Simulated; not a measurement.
# The cost of calculations on CH6BClGe

CH6BClGe (SMILES B[CH](Cl)[GeH3]) has 10 atoms, and is taken here as neutral and with spin multiplicity 1. A run at the CCSD(T)/def2-TZVPP level (236 basis functions) finished in 1.8 min, on 4 threads of an Arm Neoverse V2. Every run below took under five minutes.

Neighbour distances include: Ge–C 2.02 Å, C–Cl 1.78 Å, B–C 1.52 Å, Ge–H 1.53 to 1.54 Å. Single points, run with an electronic-structure code. Each one ran with 4 threads of an Arm Neoverse V2.

| Method | Basis | Energy (hartree) | Correlation energy (hartree) | HOMO–LUMO gap (eV) | Dipole (D) | Wall time | Notes |
| --- | --- | --- | --- | --- | --- | --- | --- |
| PBE-D4 | def2-TZVPP (236 functions) | −2603.16720 | – | 4.07 | 1.65 | 2.2 s | also forces |
| r²SCAN-D4 | def2-TZVPP (236 functions) | −2603.68994 | – | 4.65 | 1.71 | 4.7 s | also forces |
| B3LYP-D4 | def2-TZVPP (236 functions) | −2603.85859 | – | 5.82 | 1.68 | 4.3 s | also forces |
| PBE0-D4 | def2-TZVPP (236 functions) | −2603.27622 | – | 6.27 | – | 2.7 s |  |
| ωB97X-V | def2-TZVPP (236 functions) | −2603.49993 | – | 10.73 | – | 7.0 s |  |
| B2PLYP | def2-TZVPP (236 functions) | −2603.20423 | – | – | – | 4.6 s | 16 frozen orbitals |
| MP2 | def2-QZVPP (453 functions) | −2602.00730 | −1.03208 | – | – | 17 s | 16 frozen orbitals |
| CCSD(T) | def2-TZVPP (236 functions) | −2601.72746 | −0.81023 | – | – | 1.8 min | 16 frozen orbitals |

On like hardware and at like settings, r²SCAN-D4/def2-TZVPP took about 2.2 times as long as PBE-D4/def2-TZVPP, and B3LYP-D4/def2-TZVPP about 2.0 times. No ratio to PBE-D4/def2-TZVPP is drawn for the other higher levels, since the runs differ in settings.

The CCSD(T)/def2-TZVPP run was launched with `dft run in.yaml --threads 4 --pin off --events-out ev --progress --plain --max-ram 10444MiB`.

Times are wall-clock times, each measured once on a shared host, where other jobs can slow it. The times of the program are those of a development build of December 2026. Unless noted, its times include a search for a lower state from other starts. Results belong to these settings; their convergence is not shown here.
